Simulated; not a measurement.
# The cost of calculations on Ga3As3

Ga3As3 has 6 atoms, and is taken here as neutral and with spin multiplicity 3, which need not be its ground state. A run at the PBE0-D4/def2-SVP level (192 basis functions) finished in 20 s, on 4 threads of an Arm Neoverse V2.

Neighbour distances: As–As 2.42 to 2.54 Å, Ga–As 2.52 to 2.78 Å, Ga–Ga 2.59 Å. Single points, run with an electronic-structure code. Settings: def2-SVP (192 functions); unrestricted; no search from other starts. Each one ran with 4 threads of an Arm Neoverse V2.
- PBE-D4 (started from an earlier run): 8.5 s; energy −12478.89981 hartree
- r²SCAN-D4 (started from an earlier run): 20 s; energy −12480.71242 hartree
- PBE0-D4: 20 s; energy −12479.18685 hartree

No ratio to PBE-D4 is drawn for r²SCAN-D4 or PBE0-D4, because of different settings or a start from an earlier run.

The PBE0-D4 run was launched with `dft run in.yaml --threads 4 --pin off --events-out ev --progress --plain --max-ram 4787MiB`.

Times are wall-clock times, each measured once on a shared host, where other jobs can slow it. The times of the program are those of a development build of December 2026. Results belong to these settings; their convergence is not shown here.
